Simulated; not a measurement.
# Timings for CH3AlCl2: PBE and PBE0

CH3AlCl2 (SMILES Cl[CH2][AlH][Cl]) has 7 atoms, and is taken here as neutral and with spin multiplicity 1. A geometry optimisation at the PBE0/6-31G level (54 basis functions) finished in 62 s, on 1 thread of an Arm Neoverse N1. Every run below took under five minutes.

Neighbour distances at the start include: Al–Cl 2.16 Å, C–Cl 1.73 Å, Al–C 1.97 Å, Al–H 1.65 Å. Geometry optimisations, computed with an electronic-structure code.
- PBE-D4 (def2-SVP, 83 functions): 15 s on 2 threads of an Arm Neoverse V1; energy −1201.84107 hartree, dipole 2.33 D
- PBE0 (6-31G, 54 functions): 62 s on 1 thread of an Arm Neoverse N1; energy −1202.22239 hartree, dipole 3.23 D

No ratio is drawn from the two times, since the runs differ in hardware and settings.

The PBE0/6-31G run was launched with `dft run input.yaml --threads 1 --pin off --max-ram 2048MiB --backend cpu --events-out ev --progress --plain --runs-dir out`.

Each time is the wall time of a single run on a shared host, where other jobs can slow it. The program was a development build of December 2026, and later builds may differ in speed. Unless noted, its times include a search for a lower state from other starts. The results hold for the settings shown, and need not be converged.
